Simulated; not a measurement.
# The cost of calculations on AlGeSiH5

AlGeSiH5 has 8 atoms, and is taken here as neutral and with spin multiplicity 1. A run at the r²SCAN-D4/def2-SVP level (93 basis functions) needed 1.9 s, on 2 threads of an Intel Xeon Platinum 8259CL (Cascade Lake). Every run below took under ten seconds.

Neighbour distances include: Ge–Si 2.37 Å, Al–Ge 2.60 Å, Al–Si 2.46 Å, Ge–H 1.79 Å. No bond of normal length joins AlGeSiH3, H and H, which come within 0.82 Å. Single points, computed with an electronic-structure code. Each one ran with 2 threads of an Intel Xeon Platinum 8259CL (Cascade Lake).

| Method | Basis | Energy (hartree) | HOMO–LUMO gap (eV) | Wall time | Notes |
| --- | --- | --- | --- | --- | --- |
| r²SCAN-D4 | def2-SVP (93 functions) | −2611.29097 | 1.22 | 1.9 s | no search from other starts |
| HF | STO-3G (41 functions) | −2579.02087 | – | 0.47 s |  |

No ratio is drawn from the two times, since the runs differ in settings.

The r²SCAN-D4/def2-SVP run was launched with `dft run input.yaml --threads 2 --pin off --max-ram 4350MiB --events-out events.jsonl --progress --plain --runs-dir runs`.

Each time is the wall time of a single run on a shared host, where other jobs can slow it. The times of the program are those of a development build of December 2026. Unless noted, its times include a search for a lower state from other starts. The results hold for the settings shown, and need not be converged.
